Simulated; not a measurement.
Timings for W8O16: PBEsol and r²SCAN

The system is a slab of composition W8O16. A run at the r²SCAN level (24 atoms, 13×5×1 k mesh) needed 1.8 min, on 2 threads of an Intel Xeon 6975P-C (Granite Rapids). Every run below took under five minutes.

Cell: 24 atoms, edges of 2.670, 7.008 and 28.590 Å, angles of 90°. Single points with forces and stress, computed with an electronic-structure code. Settings: no spin polarisation. Each one ran with 2 threads of an Intel Xeon 6975P-C (Granite Rapids).

Method  Basis        k mesh  Gap (eV)  Largest force (eV/Å)  Wall time  Notes
PBEsol  PAW, 420 eV  19×7×1  none      4.177                 79 s
r²SCAN  PAW, 500 eV  13×5×1  none      4.498                 1.8 min    also fields on a grid

No ratio is drawn from the two times, since the runs differ in settings. The forces show that the atoms are well away from equilibrium.

The r²SCAN run was launched with:
    dft run input.yaml --threads 2 --pin off --max-ram 5120MiB --backend cpu --events-out ev --progress --plain --runs-dir out

Each time is the wall time of a single run on a shared host, where other jobs can slow it. The program was a development build of December 2026, and later builds may differ in speed. The results hold for the settings shown, and need not be converged.
